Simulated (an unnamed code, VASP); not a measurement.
Timings for LiBO2: PBE, G₀W₀@PBE and more

The system is a crystal of composition LiBO2. A run at the G₀W₀@PBE level (4 atoms, 6×6×4 k mesh) needed 91 s in the unnamed code, on 2 threads of an AMD EPYC 9R45 (Zen 5).

Cell: 4 atoms, space group P3m1, edges of 2.655, 2.655 and 4.833 Å, angles of 90°, 90° and 120°, 7.38 Å³ per atom. Single points, computed with the unnamed code. Settings: no spin polarisation. Each run used 2 threads of an AMD EPYC 9R45 (Zen 5).

Method    Basis        k mesh   Gap (eV)  Pressure (GPa)  Largest force (eV/Å)  Wall time  Notes
PBE       PAW, 420 eV  12×12×6  4.15      5.3             0.333                 1.4 s      also forces, stress and bands on a path
r²SCAN    PAW, 500 eV  12×12×6  4.76      0.0             0.001                 2.6 s      also forces, stress, bands on a path and fields on a grid
HF        PAW, 420 eV  9×9×4    15.04     −5.4            0.845                 33 s       also forces, stress and bands on a path
HSE06     PAW, 420 eV  9×9×4    5.92      −1.6            0.205                 27 s       also forces, stress and bands on a path
PBE0      PAW, 420 eV  9×9×4    6.68      −1.6            0.204                 25 s       also forces, stress, bands on a path and fields on a grid
G₀W₀@PBE  PAW, 420 eV  6×6×4    6.87      –               –                     91 s       218 empty bands; screening to 220 eV; contour deformation

On like hardware and at like settings, HSE06 took about 0.82 times as long as HF. A ratio under one can come from fewer iterations or a quieter host. No ratio to HF is drawn for PBE0 or G₀W₀@PBE, since the runs differ in settings. The 6.87 eV of G₀W₀@PBE is a quasiparticle gap; its starting point has 4.15 eV.

The starting cell is the same as above. Relaxation of cell and atoms, run with VASP 6.6.1. Settings: plane waves to 750 eV with PAW (B, Li_sv, O); a 6×6×4 k mesh; no spin polarisation. HSE06 result: relaxed volume 7.33 Å³/atom, gap 5.95 eV.

HSE06 includes a first relaxation with PBE.

Starting cell: 4 atoms, space group P3m1, edges of 2.682, 2.682 and 4.887 Å, angles of 90°, 90° and 120°, 7.61 Å³ per atom. Relaxations of cell and atoms, computed with the unnamed code. Settings: a 12×12×6 k mesh; no spin polarisation. Each one ran with 2 threads of an AMD EPYC 9R45 (Zen 5).

Method  Basis        Relaxed volume (Å³/atom)  Gap (eV)  Wall time
LDA     PAW, 420 eV  7.10                      4.37      6.8 s
r²SCAN  PAW, 500 eV  7.38                      4.76      9.1 s

No cost ratio is given, since the runs differ in settings.

The G₀W₀@PBE run was launched with:
    dft run input.yaml --threads 2 --pin off --max-ram 2211MiB --backend cpu --events-out ev --progress --plain --runs-dir out

Each time is the wall time of a single run on a host shared with other jobs, which makes it rough. The unnamed code was a development build of December 2026, and later builds may differ in speed. Gaps are read on the k mesh, which can miss the band edges. Results belong to these settings; their convergence is not shown here.
